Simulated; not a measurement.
# The cost of calculations on AlH2Cl3

AlH2Cl3 has 6 atoms, and is taken here as neutral and with spin multiplicity 1. A geometry optimisation at the PBE0-D4/def2-TZVP level (160 basis functions) needed 12 s, on 4 threads of an Arm Neoverse V2.

Neighbour distances at the start: Al–Cl 2.10 Å. No bond of normal length joins H, H and AlCl3, which come within 0.78 Å. Geometry optimisation, computed with an electronic-structure code. Settings: def2-TZVP (160 functions). PBE0-D4 took 12 s on 4 threads of an Arm Neoverse V2. Result: energy −1623.90558 hartree, dipole 1.47 D.

Neighbour distances at the start: Al–Cl 2.03 to 2.04 Å. No bond of normal length joins H, H and AlCl3, which come within 0.83 Å. Geometry optimisation, run with an electronic-structure code. Settings: def2-SVP (82 functions). PBE-D4 took 7.5 s on 4 threads of an Arm Neoverse V2. Result: energy −1623.19702 hartree, dipole 1.58 D.

The PBE0-D4/def2-TZVP run was launched with `dft run in.yaml --threads 4 --pin off --events-out ev --progress --plain --max-ram 9574MiB`.

Each time is the wall time of a single run on a shared host, where other jobs can slow it. The program was a development build of December 2026, and later builds may differ in speed. Unless noted, its times include a search for a lower state from other starts. The results hold for the settings shown, and need not be converged.
